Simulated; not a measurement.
# Timings for B8P8: PBE, PBE0 and more

B8P8 has 16 atoms, and is taken here with a charge of −1 and with spin multiplicity 2. A run at the PBE0-D4/def2-SVP level (256 basis functions) needed 31 s, on 4 threads of an Arm Neoverse V1. Every run below took under five minutes.

Neighbour distances: B–P 1.89 to 1.97 Å, B–B 2.01 Å. Single points, computed with an electronic-structure code. Settings: def2-SVP (256 functions); unrestricted; no search from other starts. Hardware for each run: 4 threads of an Arm Neoverse V1.
- PBE-D4 (started from an earlier run): 20 s; energy −2927.38494 hartree
- PBE0-D4: 31 s; energy −2927.63232 hartree

No cost ratio is given, since the runs differ in settings.

The starting geometry is the same as above. Geometry optimisation, run with an electronic-structure code. Settings: def2-SVP (256 functions); unrestricted; no search from other starts. r²SCAN-D4 took 96 s on 4 threads of an Arm Neoverse V1. Result: energy −2928.57050 hartree.

The PBE0-D4 run was launched with `dft run in.yaml --threads 4 --pin off --events-out ev --progress --plain --max-ram 6963MiB`.

Each time is the wall time of a single run on a host shared with other jobs, which makes it rough. The times of the program are those of a development build of December 2026. Results belong to these settings; their convergence is not shown here.
